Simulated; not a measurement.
# CH6AlNZn at 3 levels of theory: results, times and hardware

CH6AlNZn (SMILES [CH3][AlH][NH][ZnH]) has 10 atoms, and is taken here as neutral and with spin multiplicity 1. A run at the CCSD(T)/def2-SVP level (107 basis functions) finished in 14 s, on 2 threads of an Arm Neoverse V1. Every run below took under a minute.

Neighbour distances include: Zn–N 1.81 Å, Al–N 1.79 Å, Al–C 1.97 Å, Zn–H 1.52 Å. Single points, run with an electronic-structure code. Each run used 2 threads of an Arm Neoverse V1.

| Method | Basis | Energy (hartree) | Correlation energy (hartree) | HOMO–LUMO gap (eV) | Dipole (D) | Wall time | Notes |
| --- | --- | --- | --- | --- | --- | --- | --- |
| PBE0 | def2-TZVPD (222 functions) | −2117.89253 | – | 6.77 | 1.32 | 9.6 s | also forces |
| MP2 | def2-TZVPP (252 functions) | −2116.93398 | −1.32459 | – | – | 6.6 s | 12 frozen orbitals |
| CCSD(T) | def2-SVP (107 functions) | −2115.96311 | −0.79549 | – | – | 14 s | 12 frozen orbitals |

No ratio to PBE0/def2-TZVPD is drawn for MP2/def2-TZVPP or CCSD(T)/def2-SVP, since the runs differ in settings.

The CCSD(T)/def2-SVP run was launched with `dft run input.yaml --threads 2 --pin off --max-ram 4350MiB --events-out events.jsonl --progress --plain --runs-dir runs`.

Each time is the wall time of a single run on a host shared with other jobs, which makes it rough. The program was a development build of December 2026, and later builds may differ in speed. Unless noted, its times include a search for a lower state from other starts. Results belong to these settings; their convergence is not shown here.
